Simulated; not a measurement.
# Timings for CaSi63C63: PBE, HSE06 and more

The system is a supercell of composition CaSi63C63. A run at the HSE06 level (127 atoms, 1×1×1 shifted k mesh) needed 33 s, on one NVIDIA H100 GPU and 4 threads of an AMD EPYC 7R13 (Zen 3), building on an earlier run. Every run below took under a minute.

Cell: 127 atoms, edges of 12.388 Å, angles of 60°, 10.58 Å³ per atom. Single points with forces, computed with an electronic-structure code. Settings: no spin polarisation. Hardware for each run: one NVIDIA H100 GPU and 4 threads of an AMD EPYC 7R13 (Zen 3).

| Method | Basis | k mesh | Gap (eV) | Largest force (eV/Å) | Wall time | Notes |
| --- | --- | --- | --- | --- | --- | --- |
| PBE | PAW (an earlier set), 420 eV | 2×2×2 shifted | 0.93 | 0.193 | 16 s | started from an earlier run; also populations and analysis of states |
| r²SCAN | PAW (an earlier set), 500 eV | 2×2×2 shifted | 1.12 | 0.158 | 15 s |  |
| HSE06 | PAW (an earlier set), 420 eV | 1×1×1 shifted | 1.74 | 0.236 | 33 s | started from an earlier run; also populations and analysis of states |

No ratio to PBE is drawn for r²SCAN or HSE06, since the runs differ in settings.

Times are wall-clock times, each measured once on a shared host, where other jobs can slow it. Other jobs may have used the GPU too. The times of the program are those of a development build of December 2026. Gaps lie between the cell's highest filled and lowest empty level on the k mesh. The results hold for the settings shown, and need not be converged.
